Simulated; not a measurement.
What r²SCAN and CCSD(T) cost for C4H6Se

C4H6Se (SMILES C=C(C)C=[Se]) has 11 atoms, and is taken here as neutral and with spin multiplicity 1. A run at the CCSD(T)/def2-SVP level (118 basis functions) took 23 s, on 2 threads of an Intel Xeon at 2.7 GHz.

Neighbour distances: C–Se 1.78 Å, C–C 1.36 to 1.51 Å, C–H 1.09 to 1.10 Å. Single points, computed with an electronic-structure code. Each run used 2 threads of an Intel Xeon at 2.7 GHz.

Method   Basis                       Energy (hartree)  Correlation energy (hartree)  HOMO–LUMO gap (eV)  Dipole (D)  Wall time  Notes
PBE0     def2-TZVPD (259 functions)  −2557.12524       –                             3.31                2.84        11 s       also forces
MP2      def2-TZVPP (256 functions)  −2555.74795       −0.92857                      –                   –           12 s       13 frozen orbitals
CCSD(T)  def2-SVP (118 functions)    −2555.20201       −0.85062                      –                   –           23 s       13 frozen orbitals

No ratio to PBE0/def2-TZVPD is drawn for MP2/def2-TZVPP or CCSD(T)/def2-SVP, since the runs differ in settings.

Another geometry was used too. Neighbour distances: C–Se 1.77 Å, C–C 1.34 to 1.50 Å, C–H 1.08 to 1.09 Å. Single point, run with an electronic-structure code. Settings: def2-SVP (118 functions); no search from other starts. r²SCAN-D4 took 1.8 s on 2 threads of an Intel Xeon at 2.7 GHz. Result: energy −2557.03820 hartree.

The CCSD(T)/def2-SVP run was launched with:
    dft run input.yaml --threads 2 --pin off --max-ram 4350MiB --events-out events.jsonl --progress --plain --runs-dir runs

Each time is the wall time of a single run on a shared host, where other jobs can slow it. The times of the program are those of a development build of December 2026. Unless noted, its times include a search for a lower state from other starts. The results hold for the settings shown, and need not be converged.
